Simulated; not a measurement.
# How long does CCSD(T) take for CH6F2O2Si2?

CH6F2O2Si2 (SMILES O[SiH](O)C[SiH](F)F) has 13 atoms, and is taken here as neutral and with spin multiplicity 1. A run at the CCSD(T)/def2-TZVPP level (323 basis functions) finished in 6.0 s, on one NVIDIA H100 GPU and 2 threads of an AMD EPYC 7R13 (Zen 3). Every run below took under ten seconds.

Neighbour distances include: Si–F 1.60 Å, Si–O 1.64 Å, Si–C 1.83 to 1.88 Å, Si–H 1.47 Å. Single points, computed with an electronic-structure code. Each run used one NVIDIA H100 GPU and 2 threads of an AMD EPYC 7R13 (Zen 3).

| Method | Basis | Energy (hartree) | Correlation energy (hartree) | HOMO–LUMO gap (eV) | Dipole (D) | Wall time | Notes |
| --- | --- | --- | --- | --- | --- | --- | --- |
| PBE-D4 | def2-TZVPP (323 functions) | −970.60114 | – | 6.76 | 2.66 | 4.2 s | also forces |
| r²SCAN-D4 | def2-TZVPP (323 functions) | −971.07944 | – | 7.56 | 2.74 | 2.8 s | also forces |
| B3LYP-D4 | def2-TZVPP (323 functions) | −971.36529 | – | 8.58 | 2.85 | 4.6 s | also forces |
| PBE0-D4 | def2-TZVPP (323 functions) | −970.66663 | – | 9.08 | – | 3.4 s |  |
| ωB97X-V | def2-TZVPP (323 functions) | −971.08335 | – | 13.45 | – | 5.5 s |  |
| B2PLYP | def2-TZVPP (323 functions) | −970.83123 | – | – | – | 3.0 s | 15 frozen orbitals |
| MP2 | def2-QZVPP (605 functions) | −969.85734 | −1.50876 | – | – | 4.4 s | 15 frozen orbitals |
| CCSD(T) | def2-TZVPP (323 functions) | −969.78006 | −1.46921 | – | – | 6.0 s | 15 frozen orbitals |

No ratio to PBE-D4/def2-TZVPP is drawn for the higher levels, because of different settings or a GPU on a shared host.

The CCSD(T)/def2-TZVPP run was launched with `dft run in.yaml --threads 2 --pin off --events-out ev --progress --plain --max-ram 22528MiB --backend cuda --devices 0, --max-vram 18GiB`.

Times are wall-clock times, each measured once on a shared host, where other jobs can slow it. Other jobs may have used the GPU too. The times of the program are those of a development build of December 2026. Unless noted, its times include a search for a lower state from other starts. The results hold for the settings shown, and need not be converged.
